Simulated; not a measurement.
# What HF and r²SCAN cost for CMgOSi

CMgOSi (SMILES [C]1=[Si]2[O][Mg-]12) has 4 atoms, and is taken here with a charge of −1 and with spin multiplicity 2. A run at the r²SCAN-D4/def2-SVPD level (88 basis functions) needed 7.8 s, on 1 thread of an Arm Neoverse V1.

Neighbour distances include: Mg–Si 2.54 Å, Si–O 1.61 Å, Si–C 1.80 Å, Mg–O 1.95 Å. Single points, computed with an electronic-structure code. Settings: unrestricted. Each run used 1 thread of an Arm Neoverse V1.

| Method | Basis | Energy (hartree) | Wall time | Notes |
| --- | --- | --- | --- | --- |
| r²SCAN-D4 | def2-SVPD (88 functions) | −602.49779 | 7.8 s | no search from other starts |
| HF | STO-3G (28 functions) | −593.54444 | 1.2 s |  |

No ratio is drawn from the two times, since the runs differ in settings. ⟨S²⟩ of the unrestricted determinant reaches 1.64, against 0.75 for a pure spin state.

The r²SCAN-D4/def2-SVPD run was launched with `dft run input.yaml --threads 1 --pin off --max-ram 2610MiB --events-out events.jsonl --progress --plain --runs-dir runs`.

Times are wall-clock times, each measured once on a host shared with other jobs, which makes it rough. The times of the program are those of a development build of December 2026. Unless noted, its times include a search for a lower state from other starts. Results belong to these settings; their convergence is not shown here.
